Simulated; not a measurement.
# How long does r²SCAN take for BeCu2SiTe4?

The system is a crystal of composition BeCu2SiTe4. A run at the r²SCAN level (8 atoms, 6×6×6 k mesh) took 59 s, on 2 threads of an Arm Neoverse V1. Every run below took under five minutes.

Cell: 8 atoms, space group I-42m, edges of 7.230 Å, angles of 132.6°, 132.6° and 69.3°, 25.11 Å³ per atom. Single points with forces, stress and bands on a path, run with an electronic-structure code. Settings: a 6×6×6 k mesh; no spin polarisation. Hardware for each run: 2 threads of an Arm Neoverse V1.

| Method | Basis | Gap (eV) | Pressure (GPa) | Largest force (eV/Å) | Wall time |
| --- | --- | --- | --- | --- | --- |
| PBE | PAW, 420 eV | 0.09 | 1.3 | 0.130 | 28 s |
| r²SCAN | PAW, 500 eV | 0.31 | 0.0 | 0.001 | 59 s |

No cost ratio is given, since the runs differ in settings.

Starting cell: 8 atoms, space group I-42m, edges of 7.159 Å, angles of 132.4°, 132.4° and 69.5°, 24.50 Å³ per atom. Relaxation of cell and atoms, computed with an electronic-structure code. Settings: plane waves to 500 eV with PAW; a 6×6×6 k mesh; no spin polarisation. r²SCAN+rVV10 took 2.9 min on 4 threads of an Arm Neoverse N1. Result: relaxed volume 24.76 Å³/atom, gap 0.31 eV.

The r²SCAN run was launched with `dft run input.yaml --threads 2 --pin off --max-ram 3686MiB --backend cpu --events-out ev --progress --plain --runs-dir out`.

Times are wall-clock times, each measured once on a host shared with other jobs, which makes it rough. The program was a development build of December 2026, and later builds may differ in speed. Gaps are read on the k mesh, which can miss the band edges. The results hold for the settings shown, and need not be converged.
